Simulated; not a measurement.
# CHBOS: results and run times by method

CHBOS has 5 atoms, and is taken here as neutral and with spin multiplicity 1. A run at the CCSD(T)/def2-TZVPP level (149 basis functions) finished in 14 s, on 2 threads of an Arm Neoverse V2. Every run below took under a minute.

Neighbour distances: C–S 1.59 Å, C–O 1.36 Å, B–O 1.30 Å, C–H 1.09 Å. Single points, run with an electronic-structure code. Settings: def2-TZVPP (149 functions). Hardware for each run: 2 threads of an Arm Neoverse V2.

| Method | Energy (hartree) | Correlation energy (hartree) | HOMO–LUMO gap (eV) | Wall time | Notes |
| --- | --- | --- | --- | --- | --- |
| PBE-D4 | −536.62898 | – | – | 1.1 s |  |
| r²SCAN-D4 | −536.85553 | – | – | 2.4 s |  |
| B3LYP-D4 | −536.99119 | – | – | 1.4 s |  |
| PBE0-D4 | −536.65983 | – | 4.26 | 1.4 s |  |
| ωB97M-V | −536.90461 | – | – | 4.5 s |  |
| CCSD(T) | −536.21287 | −0.68353 | – | 14 s | 8 frozen orbitals |

With matching settings and hardware, r²SCAN-D4 took about 2.2 times as long as PBE-D4, ωB97M-V about 4.1 times and CCSD(T) about 13 times.

The CCSD(T) run was launched with `dft run in.yaml --threads 2 --pin off --events-out ev --progress --plain --max-ram 4352MiB`.

Times are wall-clock times, each measured once on a shared host, where other jobs can slow it. The program was a development build of December 2026, and later builds may differ in speed. Unless noted, its times include a search for a lower state from other starts. Results belong to these settings; their convergence is not shown here.
